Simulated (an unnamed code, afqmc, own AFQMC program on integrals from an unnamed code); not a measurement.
# GeSO: results and run times by method

GeSO has 3 atoms, and is taken here as neutral and with spin multiplicity 3, which need not be its ground state. A run at the AFQMC/HF/cc-pVDZ level (59 basis functions) finished in afqmc, on 1 thread of an Intel Xeon 6975P-C (Granite Rapids), building on an earlier run.

Neighbour distances: Ge–S 2.32 Å, Ge–O 1.73 Å. The geometry need not be a minimum. Single points, run with the unnamed code.

| Method | Basis | Energy (hartree) | Correlation energy (hartree) | Wall time | Hardware | Notes |
| --- | --- | --- | --- | --- | --- | --- |
| LDA | cc-pVDZ (59 functions) | −2545.27111 | – | 3.3 s | 1 thread, AMD EPYC 7B13 (Zen 3) | unrestricted |
| PBE | cc-pVDZ (59 functions) | −2549.77941 | – | 5.5 s | 1 thread, AMD EPYC 7B13 (Zen 3) | unrestricted |
| r²SCAN | cc-pVDZ (59 functions) | −2550.25794 | – | 6.5 s | 1 thread, Intel Xeon 6975P-C (Granite Rapids) | unrestricted |
| HF | cc-pVDZ (59 functions) | −2547.68193 | – | 12 s | 1 thread, AMD EPYC 7B13 (Zen 3) | unrestricted |
| B3LYP | cc-pVDZ (59 functions) | −2550.39055 | – | 8.0 s | 1 thread, AMD EPYC 7B13 (Zen 3) | unrestricted |
| PBE0 | cc-pVDZ (59 functions) | −2549.84574 | – | 5.5 s | 1 thread, Intel Xeon 6975P-C (Granite Rapids) | unrestricted |
| r²SCANh | cc-pVDZ (59 functions) | −2550.23923 | – | 17 s | 1 thread, AMD EPYC 7B13 (Zen 3) | unrestricted |
| B2PLYP | cc-pVDZ (59 functions) | −2549.71252 | – | 19 s | 1 thread, AMD EPYC 7B13 (Zen 3) | 20 frozen orbitals; unrestricted |
| MP2 | def2-SVP (64 functions) | −2547.70795 | −0.46741 | 24 s | 1 thread, AMD EPYC 7B13 (Zen 3) | 15 frozen orbitals; restricted open-shell |
| RPA@PBE | cc-pVDZ (59 functions) | −2548.23178 | −0.61698 | 8.5 s | 1 thread, AMD EPYC 7B13 (Zen 3) | 20 frozen orbitals; unrestricted |
| CCSD | cc-pVDZ (59 functions) | −2548.06399 | −0.38549 | 3.3 s | 1 thread, AMD EPYC 7B13 (Zen 3) | 15 frozen orbitals; unrestricted; no search from other starts |

No ratio to PBE/cc-pVDZ is drawn for the higher levels, because of different hardware or settings or searches for a lower state. The T1 diagnostic reaches 0.050, so coupled cluster is less dependable here than usual.

The geometry is the same as above. Single point, run with afqmc (an in-house AFQMC program). Settings: cc-pVDZ (59 functions); unrestricted; 16 correlated electrons; integrals made beforehand; AFQMC/HF (phaseless, with the HF trial state; statistical error 3.08 millihartree). Result: energy −2548.08597 hartree.

The AFQMC/HF/cc-pVDZ run was launched with `afqmc ham --method phaseless --trial hf --walkers 120 --populations 1 --least-time 40 --time-step 0.005 --steps-per-block 20 --equilibration-blocks 112 --max-blocks 600 --target-error 0.00144 --factor-cut 1e-05 --start spin_pure --seed 6014 --taylor-order 6`.

Each time is the wall time of a single run on a shared host, where other jobs can slow it. The times of the unnamed code are those of a development build of December 2026. Unless noted, its times include a search for a lower state from other starts. The results hold for the settings shown, and need not be converged.
